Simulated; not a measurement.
# How long does r²SCAN take for CHCl2SiSn?

CHCl2SiSn (SMILES C#[Si][Sn]([Cl])[Cl]) has 6 atoms, and is taken here as neutral and with spin multiplicity 2. A run at the r²SCAN-D4/def2-SVP level (99 basis functions) finished in 85 s, on 2 threads of an Arm Neoverse V2.

Neighbour distances: Sn–Cl 2.44 Å, Sn–Si 2.80 Å, Si–C 1.73 Å, C–H 1.07 Å. Single points, computed with an electronic-structure code. Settings: unrestricted. Each one ran with 2 threads of an Arm Neoverse V2.

| Method | Basis | Energy (hartree) | Wall time | Notes |
| --- | --- | --- | --- | --- |
| r²SCAN-D4 | def2-SVP (99 functions) | −1462.42438 | 85 s | no search from other starts; core potential |
| HF | STO-3G (60 functions) | −7196.02847 | 8.1 s |  |

No cost ratio is given, since the runs differ in settings. ⟨S²⟩ of the unrestricted determinant reaches 1.47, against 0.75 for a pure spin state.

The r²SCAN-D4/def2-SVP run was launched with `dft run input.yaml --threads 2 --pin off --max-ram 4350MiB --events-out events.jsonl --progress --plain --runs-dir runs`.

Each time is the wall time of a single run on a shared host, where other jobs can slow it. The times of the program are those of a development build of December 2026. Unless noted, its times include a search for a lower state from other starts. The results hold for the settings shown, and need not be converged.
